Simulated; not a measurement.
# How long does CCSD(T) take for CuTe2?

CuTe2 has 3 atoms, and is taken here as neutral and with spin multiplicity 2. A run at the CCSD(T)/def2-SVP level (83 basis functions) took 13 s, on 2 threads of an Arm Neoverse V2, building on an earlier run. Every run below took under a minute.

Neighbour distances: Te–Te 2.65 Å, Cu–Te 2.43 Å. Single points, run with an electronic-structure code. Settings: unrestricted; no search from other starts; core potential; started from an earlier run. Hardware for each run: 2 threads of an Arm Neoverse V2.
- PBE-D4 (def2-TZVP, 145 functions; also forces): 7.0 s; energy −2176.38466 hartree, dipole 3.11 D
- B97M-V (def2-TZVP, 145 functions): 24 s; energy −2176.26070 hartree
- r²SCAN-D4 (def2-TZVP, 145 functions): 15 s; energy −2176.82448 hartree
- HSE06-D4 (def2-TZVP, 145 functions): 9.0 s; energy −2176.40411 hartree
- PBE0-D4 (def2-TZVP, 145 functions): 10 s; energy −2176.40938 hartree
- CCSD(T) (def2-SVP, 83 functions; 17 frozen orbitals): 13 s; energy −2173.27094 hartree, correlation energy −0.51738 hartree

No ratio to PBE-D4/def2-TZVP is drawn for the higher levels, since the runs differ in settings.

The CCSD(T)/def2-SVP run was launched with `dft run in.yaml --threads 2 --pin off --events-out ev --progress --plain --max-ram 4352MiB`.

Times are wall-clock times, each measured once on a shared host, where other jobs can slow it. The times of the program are those of a development build of December 2026. Results belong to these settings; their convergence is not shown here.
